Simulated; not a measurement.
# The cost of calculations on C2GeO

C2GeO (SMILES O=C=[C]=[Ge]) has 4 atoms, and is taken here as neutral and with spin multiplicity 1. A run at the CCSD(T)/def2-TZVPP level (141 basis functions) needed 28 s, on 1 thread of an Arm Neoverse N1. Every run below took under a minute.

Neighbour distances: Ge–C 1.75 Å, C–O 1.16 Å, C–C 1.30 Å. Single points, computed with an electronic-structure code. Hardware for each run: 1 thread of an Arm Neoverse N1.
- PBE0 (def2-TZVPD, 168 functions; also forces): 14 s; energy −2228.01022 hartree, HOMO–LUMO gap 4.79 eV, dipole 2.74 D
- CCSD(T) (def2-TZVPP, 141 functions; 12 frozen orbitals): 28 s; energy −2226.74516 hartree, correlation energy −0.78047 hartree

No ratio is drawn from the two times, since the runs differ in settings.

Another geometry was used too. Neighbour distances: Ge–C 1.78 Å, C–O 1.17 Å, C–C 1.27 Å. Single point, run with an electronic-structure code. Settings: def2-SVP (74 functions); no search from other starts. r²SCAN-D4 took 2.7 s on 1 thread of an Arm Neoverse N1. Result: energy −2227.92573 hartree.

The CCSD(T)/def2-TZVPP run was launched with `dft run input.yaml --threads 1 --pin off --max-ram 2610MiB --events-out events.jsonl --progress --plain --runs-dir runs`.

Times are wall-clock times, each measured once on a shared host, where other jobs can slow it. The program was a development build of December 2026, and later builds may differ in speed. Unless noted, its times include a search for a lower state from other starts. The results hold for the settings shown, and need not be converged.
